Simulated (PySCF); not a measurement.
# Timings for YbB2H8: BLYP, TPSSh and more

YbB2H8 has 11 atoms, and is taken here with a charge of +1 and with spin multiplicity 1. A run at the TPSSh level (101 basis functions) took 8.9 s in PySCF, on 2 threads of an Arm Neoverse V2, building on an earlier run. Every run below took under ten seconds.

Neighbour distances: Yb–B 2.36 Å, Yb–H 2.17 Å, B–H 1.20 to 1.28 Å. Single points with forces, run with PySCF 2.14.0. Settings: Yb lcecp-1-SVP with ECP59, B def2-SVP, H def2-SVP (101 functions); density fitting; 13 f electrons in the core, outside the multiplicity; started from an earlier run. Each run used 2 threads of an Arm Neoverse V2.
- BLYP: 6.1 s; energy −93.53084 hartree, HOMO–LUMO gap 3.19 eV
- BP86: 6.2 s; energy −93.67381 hartree, HOMO–LUMO gap 3.47 eV
- TPSS: 9.3 s; energy −93.67389 hartree, HOMO–LUMO gap 3.90 eV
- TPSSh: 8.9 s; energy −93.66596 hartree, HOMO–LUMO gap 4.77 eV

No ratio to BLYP is drawn for TPSS or TPSSh, because of a start from an earlier run.

The TPSSh run was launched with `OMP_NUM_THREADS=2 python run.py`.

Times are wall-clock times, each measured once on a shared host, where other jobs can slow it. The results hold for the settings shown, and need not be converged.
